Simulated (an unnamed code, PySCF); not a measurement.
# What CCSD(T) cost for C6H7FO

C6H7FO (SMILES C#CC1COCC1F) has 15 atoms, and is taken here as neutral and with spin multiplicity 1. A run at the CCSD(T)/def2-SVP level (147 basis functions) took 1.8 min in the unnamed code, on 2 threads of an Intel Xeon at 2.5 GHz (Skylake/Cascade Lake).

Neighbour distances: C–F 1.38 Å, C–O 1.41 Å, C–C 1.20 to 1.55 Å, C–H 1.05 to 1.10 Å. NMR calculations with field gradients, run with PySCF 2.14.0 (with in-house routines). Settings: density fitting. Hardware for each run: 1 thread of an Arm Neoverse V1.
- LDA (Sadlej pVTZ, 255 functions): mean C shielding 114.2 ppm, mean H shielding 27.37 ppm, HOMO–LUMO gap 5.58 eV
- PBE0 (pcSseg-1, 171 functions): mean C shielding 110.9 ppm, mean H shielding 27.97 ppm, HOMO–LUMO gap 8.54 eV

Another geometry was used too. Neighbour distances: C–F 1.37 Å, C–O 1.40 to 1.41 Å, C–C 1.21 to 1.53 Å, C–H 1.07 to 1.11 Å. Single points, run with the unnamed code. Hardware for each run: 2 threads of an Intel Xeon at 2.5 GHz (Skylake/Cascade Lake).
- MP2 (def2-TZVPP, 346 functions; 8 frozen orbitals): 40 s; energy −407.10302 hartree, correlation energy −1.44252 hartree
- CCSD(T) (def2-SVP, 147 functions; 8 frozen orbitals): 1.8 min; energy −406.43913 hartree, correlation energy −1.25046 hartree

No ratio is drawn from the two times, since the runs differ in settings.

Neighbour distances: C–F 1.38 Å, C–O 1.41 Å, C–C 1.20 to 1.55 Å, C–H 1.05 to 1.10 Å. Single point, run with the unnamed code. Settings: def2-SVP (147 functions); no search from other starts. r²SCAN-D4 took 6.0 s on 2 threads of an Intel Xeon at 2.5 GHz (Skylake/Cascade Lake). Result: energy −407.29576 hartree, HOMO–LUMO gap 6.63 eV.

The CCSD(T)/def2-SVP run was launched with `dft run input.yaml --threads 2 --pin off --max-ram 5220MiB --events-out events.jsonl --progress --plain --runs-dir runs`.

Each time is the wall time of a single run on a host shared with other jobs, which makes it rough. The unnamed code was a development build of December 2026, and later builds may differ in speed. Unless noted, its times include a search for a lower state from other starts. Results belong to these settings; their convergence is not shown here.
